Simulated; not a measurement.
What HF and r²SCAN cost for C4H11Sb

C4H11Sb (SMILES C[CH2][SbH][CH2]C) has 16 atoms, and is taken here as neutral and with spin multiplicity 1. A run at the r²SCAN-D4/def2-SVP level (137 basis functions) needed 2.8 s, on 2 threads of an Arm Neoverse V2.

Neighbour distances: C–Sb 2.18 Å, C–C 1.52 Å, Sb–H 1.72 Å, C–H 1.09 Å. Single points, computed with an electronic-structure code. Each run used 2 threads of an Arm Neoverse V2.

Method     Basis                     Energy (hartree)  Wall time  Notes
r²SCAN-D4  def2-SVP (137 functions)  −399.14698        2.8 s      no search from other starts; core potential
HF         STO-3G (58 functions)     −6407.40864       0.46 s

No cost ratio is given, since the runs differ in settings.

The r²SCAN-D4/def2-SVP run was launched with:
    dft run input.yaml --threads 2 --pin off --max-ram 4350MiB --events-out events.jsonl --progress --plain --runs-dir runs

Times are wall-clock times, each measured once on a shared host, where other jobs can slow it. The program was a development build of December 2026, and later builds may differ in speed. Unless noted, its times include a search for a lower state from other starts. Results belong to these settings; their convergence is not shown here.
